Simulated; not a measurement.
# The cost of calculations on Zn4SO3

The system is a crystal of composition Zn4SO3. A run at the HSE06 level (8 atoms, 6×4×6 k mesh) needed 94 s, on 8 threads of an Intel Xeon 6975P-C (Granite Rapids). Every run below took under five minutes.

Cell: 8 atoms, space group Cm, edges of 3.391, 5.774 and 6.399 Å, angles of 116.3°, 105.4° and 90°, 13.41 Å³ per atom. Single points with forces and stress, computed with an electronic-structure code. Settings: no spin polarisation.

| Method | Basis | k mesh | Gap (eV) | Pressure (GPa) | Largest force (eV/Å) | Wall time | Hardware | Notes |
| --- | --- | --- | --- | --- | --- | --- | --- | --- |
| PBEsol | PAW (an earlier set), 420 eV | 6×4×6 | none | 0.0 | 0.015 | 7.9 s | 3 threads, Intel Xeon at 2.3 GHz |  |
| r²SCAN | PAW (an earlier set), 500 eV | 12×8×12 | 0.57 | 0.8 | 0.044 | 62 s | 4 threads, Intel Xeon 6975P-C (Granite Rapids) |  |
| HSE06 | PAW (an earlier set), 420 eV | 6×4×6 | 1.43 | 2.5 | 0.082 | 94 s | 8 threads, Intel Xeon 6975P-C (Granite Rapids) | also bands on a path |

No ratio to PBEsol is drawn for r²SCAN or HSE06, since the runs differ in hardware and settings. HSE06 gives a gap of 1.43 eV where PBEsol gives none.

Starting cell: 8 atoms, space group Cm, edges of 3.393, 5.877 and 6.436 Å, angles of 117.2°, 105.3° and 90°, 13.63 Å³ per atom. Relaxations of cell and atoms, run with an electronic-structure code. Settings: a 6×6×6 k mesh; no spin polarisation.

| Method | Basis | Relaxed volume (Å³/atom) | Gap (eV) | Wall time | Hardware |
| --- | --- | --- | --- | --- | --- |
| PBE | PAW (an earlier set), 420 eV | 14.03 | 0.11 | 31 s | 4 threads, Intel Xeon 6975P-C (Granite Rapids) |
| r²SCAN | PAW (an earlier set), 500 eV | 13.51 | 0.53 | 48 s | 8 threads, Intel Xeon Platinum 8488C (Sapphire Rapids) |

No ratio is drawn from the two times, since the runs differ in hardware and settings.

The HSE06 run was launched with `dft run input.yaml --threads 8 --pin off --max-ram 22528MiB --backend cpu --events-out ev --progress --plain --runs-dir out`.

Each time is the wall time of a single run on a host shared with other jobs, which makes it rough. The program was a development build of December 2026, and later builds may differ in speed. Gaps are read on the k mesh, which can miss the band edges. Results belong to these settings; their convergence is not shown here.
